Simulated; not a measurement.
# What BLYP and CCSD(T) cost for C2H4BF2N

C2H4BF2N (SMILES N=CCB(F)F) has 10 atoms, and is taken here as neutral and with spin multiplicity 1. A run at the CCSD(T)/def2-TZVPP level (242 basis functions) needed 3.0 min, on 4 threads of an Arm Neoverse V2. Every run below took under five minutes.

Neighbour distances include: B–F 1.32 Å, C–N 1.26 Å, C–C 1.50 Å, B–C 1.57 Å. Single points, computed with an electronic-structure code. Hardware for each run: 4 threads of an Arm Neoverse V2.

| Method | Basis | Energy (hartree) | Correlation energy (hartree) | HOMO–LUMO gap (eV) | Dipole (D) | Wall time | Notes |
| --- | --- | --- | --- | --- | --- | --- | --- |
| BLYP-D4 | def2-TZVPP (242 functions) | −358.10890 | – | 4.83 | – | 2.0 s |  |
| revPBE-D4 | def2-TZVPP (242 functions) | −358.07367 | – | 4.86 | – | 2.0 s |  |
| B97M-V | def2-TZVPP (242 functions) | −358.10558 | – | 5.68 | – | 8.5 s |  |
| r²SCAN-D4 | def2-TZVPP (242 functions) | −357.99672 | – | 5.38 | 2.15 | 4.3 s | also forces |
| HSE06-D4 | def2-TZVPP (242 functions) | −357.77416 | – | 6.66 | – | 2.6 s |  |
| PBE0-D4 | def2-TZVPP (242 functions) | −357.79144 | – | 7.46 | – | 2.8 s |  |
| r²SCANh-D4 | def2-TZVPP (242 functions) | −357.97878 | – | 6.37 | – | 4.2 s |  |
| B2PLYP | def2-TZVPP (242 functions) | −357.93163 | – | – | – | 4.8 s | 6 frozen orbitals |
| MP2 | def2-QZVPP (462 functions) | −357.56904 | −1.20482 | – | – | 20 s | 6 frozen orbitals |
| RPA@PBE | def2-TZVPP (242 functions) | −358.02057 | −1.73763 | – | – | 5.5 s | 6 frozen orbitals |
| CCSD(T) | def2-TZVPP (242 functions) | −357.53079 | −1.18258 | – | – | 3.0 min | 6 frozen orbitals |

At the same numerical settings on the same kind of machine, B2PLYP/def2-TZVPP took about 2.4 times as long as BLYP-D4/def2-TZVPP, RPA@PBE/def2-TZVPP about 2.8 times and CCSD(T)/def2-TZVPP about 91 times. No ratio to BLYP-D4/def2-TZVPP is drawn for r²SCAN-D4/def2-TZVPP or MP2/def2-QZVPP, since the runs differ in settings.

The CCSD(T)/def2-TZVPP run was launched with `dft run in.yaml --threads 4 --pin off --events-out ev --progress --plain --max-ram 10444MiB`.

Each time is the wall time of a single run on a host shared with other jobs, which makes it rough. The program was a development build of December 2026, and later builds may differ in speed. Unless noted, its times include a search for a lower state from other starts. The results hold for the settings shown, and need not be converged.
